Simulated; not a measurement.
# Timings for CHMgN: r²SCAN and PBE0

CHMgN (SMILES [C-]#[N+][MgH]) has 4 atoms, and is taken here as neutral and with spin multiplicity 3, which need not be its ground state. A run at the PBE0/def2-TZVPD level (118 basis functions) finished in 14 s, on 1 thread of an AMD EPYC (Zen 3). Every run below took under a minute.

Neighbour distances: Mg–N 1.93 Å, C–N 1.18 Å, Mg–H 1.68 Å. Single point, computed with an electronic-structure code. Settings: def2-TZVPD (118 functions); unrestricted. PBE0 took 14 s on 1 thread of an AMD EPYC (Zen 3). Result: energy −293.14177 hartree.

Another geometry was used too. Neighbour distances: Mg–N 1.90 Å, C–N 1.17 Å, Mg–H 1.58 Å. Single point, run with an electronic-structure code. Settings: def2-SVP (51 functions); unrestricted; no search from other starts. r²SCAN-D4 took 24 s on 1 thread of an AMD EPYC (Zen 3). Result: energy −293.10485 hartree.

The PBE0/def2-TZVPD run was launched with `dft run input.yaml --threads 1 --pin off --max-ram 2610MiB --events-out events.jsonl --progress --plain --runs-dir runs`.

Times are wall-clock times, each measured once on a host shared with other jobs, which makes it rough. The program was a development build of December 2026, and later builds may differ in speed. Unless noted, its times include a search for a lower state from other starts. The results hold for the settings shown, and need not be converged.
